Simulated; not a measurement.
# The cost of calculations on BNH4S2

BNH4S2 (SMILES NBSS) has 8 atoms, and is taken here as neutral and with spin multiplicity 1. A run at the CCSD(T)/def2-TZVP level (160 basis functions) finished in 23 s, on 2 threads of an Intel Xeon at 2.7 GHz.

Neighbour distances include: S–S 2.12 Å, B–S 1.84 Å, B–N 1.39 Å, S–H 1.35 Å. Single points, run with an electronic-structure code. Hardware for each run: 2 threads of an Intel Xeon at 2.7 GHz.

| Method | Basis | Energy (hartree) | Correlation energy (hartree) | HOMO–LUMO gap (eV) | Dipole (D) | Wall time | Notes |
| --- | --- | --- | --- | --- | --- | --- | --- |
| PBE0 | def2-TZVPD (202 functions) | −878.14262 | – | 5.81 | 2.56 | 5.4 s | also forces |
| CCSD(T) | def2-TZVP (160 functions) | −877.37861 | −0.72862 | – | – | 23 s | 12 frozen orbitals |

No cost ratio is given, since the runs differ in settings.

Another geometry was used too. Neighbour distances include: S–S 2.07 Å, B–S 1.81 Å, B–N 1.38 Å, S–H 1.34 Å. Single point, computed with an electronic-structure code. Settings: def2-SVP (84 functions); no search from other starts. r²SCAN-D4 took 1.4 s on 2 threads of an Intel Xeon at 2.7 GHz. Result: energy −878.04442 hartree.

The CCSD(T)/def2-TZVP run was launched with `dft run input.yaml --threads 2 --pin off --max-ram 4350MiB --events-out events.jsonl --progress --plain --runs-dir runs`.

Each time is the wall time of a single run on a host shared with other jobs, which makes it rough. The times of the program are those of a development build of December 2026. Unless noted, its times include a search for a lower state from other starts. The results hold for the settings shown, and need not be converged.
